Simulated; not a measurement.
# C6H6O3: results and run times by method

C6H6O3 (SMILES Oc1ccc(O)c(O)c1) has 15 atoms, and is taken here as neutral and with spin multiplicity 1. A run at the CCSD(T)/def2-TZVPP level (363 basis functions) took 27 s, on one NVIDIA H100 GPU and 2 threads of an AMD EPYC 7R13 (Zen 3). Every run below took under a minute.

Neighbour distances: C–O 1.35 to 1.37 Å, C–C 1.38 to 1.40 Å, O–H 0.96 Å, C–H 1.08 to 1.09 Å. Single points, run with an electronic-structure code. Each one ran with one NVIDIA H100 GPU and 2 threads of an AMD EPYC 7R13 (Zen 3).

| Method | Basis | Energy (hartree) | Correlation energy (hartree) | HOMO–LUMO gap (eV) | Dipole (D) | Wall time | Notes |
| --- | --- | --- | --- | --- | --- | --- | --- |
| BLYP-D4 | def2-TZVPP (363 functions) | −458.01118 | – | 3.86 | – | 5.5 s |  |
| revPBE-D4 | def2-TZVPP (363 functions) | −458.01997 | – | 3.88 | – | 4.4 s |  |
| B97M-V | def2-TZVPP (363 functions) | −458.05297 | – | 4.28 | – | 6.0 s |  |
| r²SCAN-D4 | def2-TZVPP (363 functions) | −457.87181 | – | 4.19 | 3.40 | 7.5 s | also forces |
| HF | def2-TZVPD (396 functions) | −455.46233 | – | – | – | 2.0 s | density fitting |
| HSE06-D4 | def2-TZVPP (363 functions) | −457.58459 | – | 5.02 | – | 9.5 s |  |
| PBE0-D4 | def2-TZVPP (363 functions) | −457.60791 | – | 5.79 | – | 8.0 s |  |
| ωB97X-V | def2-TZVPP (363 functions) | −457.96156 | – | 9.97 | – | 7.5 s |  |
| PBE-QIDH | def2-TZVPP (363 functions) | −457.52084 | – | – | – | 11 s | 9 frozen orbitals |
| MP2 | def2-QZVPP (693 functions) | −457.25326 | −1.76819 | – | – | 12 s | 9 frozen orbitals |
| RPA@PBE | def2-TZVPP (363 functions) | −457.90592 | −2.53127 | – | – | 5.5 s | 9 frozen orbitals |
| CCSD(T) | def2-TZVPP (363 functions) | −457.20912 | −1.74397 | – | – | 27 s | 9 frozen orbitals |

No ratio to BLYP-D4/def2-TZVPP is drawn for the higher levels, because of different settings or a GPU on a shared host.

The CCSD(T)/def2-TZVPP run was launched with `dft run in.yaml --threads 2 --pin off --events-out ev --progress --plain --max-ram 32768MiB --backend cuda --devices 0, --max-vram 18GiB`.

Each time is the wall time of a single run on a host shared with other jobs, which makes it rough. Other jobs may have used the GPU too. The times of the program are those of a development build of December 2026. Unless noted, its times include a search for a lower state from other starts. Results belong to these settings; their convergence is not shown here.
